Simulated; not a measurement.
# Timings for C12H10O2: PBE, MP2 and more

C12H10O2 (SMILES Oc1ccc(Oc2ccccc2)cc1) has 24 atoms, and is taken here as neutral and with spin multiplicity 1. A run at the MP2/def2-SVP level (246 basis functions) needed 12 s, on 4 threads of an Arm Neoverse V1, building on an earlier run. Every run below took under a minute.

Neighbour distances: C–O 1.36 to 1.38 Å, C–C 1.40 to 1.41 Å, O–H 0.98 Å, C–H 1.10 Å. Single points, run with an electronic-structure code. Settings: no search from other starts. Hardware for each run: 4 threads of an Arm Neoverse V1.

| Method | Basis | Energy (hartree) | Correlation energy (hartree) | HOMO–LUMO gap (eV) | Dipole (D) | Wall time | Notes |
| --- | --- | --- | --- | --- | --- | --- | --- |
| PBE-D4 | def2-TZVP (494 functions) | −613.24061 | – | 3.57 | 1.95 | 14 s | started from an earlier run; also forces |
| revPBE-D4 | def2-TZVP (494 functions) | −613.87728 | – | 3.60 | – | 11 s | started from an earlier run |
| r²SCAN-D4 | def2-TZVP (494 functions) | −613.63056 | – | 3.89 | – | 20 s | started from an earlier run |
| HF | 6-31G (146 functions) | −609.71008 | – | 11.44 | – | 2.3 s |  |
| B3LYP-D4 | 6-31G (146 functions) | −613.61099 | – | 5.32 | – | 4.4 s |  |
| BHLYP-D4 | def2-TZVP (494 functions) | −613.62420 | – | 7.28 | – | 29 s | started from an earlier run |
| PBE0-D4 | def2-TZVP (494 functions) | −613.26985 | – | 5.44 | 1.98 | 41 s | started from an earlier run; also forces |
| MP2 | def2-SVP (246 functions) | −611.41171 | −1.91940 | – | – | 12 s | 14 frozen orbitals; started from an earlier run |

At the same numerical settings on the same kind of machine, B3LYP-D4/6-31G took about 1.9 times as long as HF/6-31G. No ratio to HF/6-31G is drawn for BHLYP-D4/def2-TZVP, PBE0-D4/def2-TZVP or MP2/def2-SVP, since the runs differ in settings.

The MP2/def2-SVP run was launched with `dft run in.yaml --threads 4 --pin off --events-out ev --progress --plain --max-ram 6963MiB`.

Times are wall-clock times, each measured once on a shared host, where other jobs can slow it. The times of the program are those of a development build of December 2026. The results hold for the settings shown, and need not be converged.
